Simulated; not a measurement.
# Timings for ZnGeAs2: PBEsol, HSE06 and more

The system is a periodic cell of composition ZnGeAs2. A run at the HSE06 level (64 atoms, 1×1×1 shifted k mesh) finished in 96 s, on one NVIDIA H100 GPU and 4 threads of an AMD EPYC 7R13 (Zen 3). Every run below took under five minutes.

Cell: 64 atoms, space group P1, edges of 11.603, 11.603 and 11.475 Å, angles of 90°, 24.14 Å³ per atom. Single points with forces, populations and analysis of states, run with an electronic-structure code. Settings: a 1×1×1 shifted k mesh; no spin polarisation; symmetry off. Hardware for each run: one NVIDIA H100 GPU and 4 threads of an AMD EPYC 7R13 (Zen 3).
- PBEsol (plane waves to 420 eV with PAW; also stress): 7.6 s; gap 0.36 eV, largest force 10.479 eV/Å
- r²SCAN (plane waves to 500 eV with PAW): 11 s; gap 0.63 eV, largest force 10.892 eV/Å
- HSE06 (plane waves to 420 eV with PAW): 96 s; largest force 11.314 eV/Å

No ratio to PBEsol is drawn for r²SCAN or HSE06, since the runs differ in settings. At one k point in this cell, the results of HSE06 may be off. The forces show that the atoms are well away from equilibrium.

The HSE06 run was launched with `dft run in.yaml --threads 4 --pin off --max-ram 42750MiB --runs-dir r --events-out ev --progress --plain --backend cuda --devices 0, --max-vram 37GiB`.

Times are wall-clock times, each measured once on a host shared with other jobs, which makes it rough. Other jobs may have used the GPU too. The times of the program are those of a development build of December 2026. Gaps are read on the k mesh, which can miss the band edges. The results hold for the settings shown, and need not be converged.
